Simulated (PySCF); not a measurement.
# Timings for C5H4F3NO: HCTH407, PBE0 and more

C5H4F3NO (SMILES NC(=O)C=CC(F)=C(F)F) has 14 atoms, and is taken here as neutral and with spin multiplicity 1. An NMR calculation at the PBE0/3-21G level (98 basis functions) took 7.1 s in PySCF, on 1 thread of an Arm Neoverse V2.

Neighbour distances include: C–F 1.32 to 1.35 Å, C–O 1.21 Å, C–N 1.36 Å, C–C 1.34 to 1.48 Å. NMR calculations, computed with PySCF 2.14.0 (with in-house routines). Settings: density fitting. Each run used 1 thread of an Arm Neoverse V2.

| Method | Basis | Mean C shielding (ppm) | Mean H shielding (ppm) | HOMO–LUMO gap (eV) | Wall time | Notes |
| --- | --- | --- | --- | --- | --- | --- |
| HCTH407 | 3-21G (98 functions) | 82.7 | 28.08 | 3.24 | 12 s | also field gradients and a triplet excitation |
| B97-2 | pcSseg-1 (190 functions) | 42.4 | 26.08 | 4.99 | 24 s | also field gradients and a triplet excitation |
| PBE0 | 3-21G (98 functions) | 81.3 | 27.91 | 5.29 | 7.1 s |  |

No ratio to HCTH407/3-21G is drawn for B97-2/pcSseg-1 or PBE0/3-21G, since the runs differ in settings.

Times are wall-clock times, each measured once on a host shared with other jobs, which makes it rough. Results belong to these settings; their convergence is not shown here.
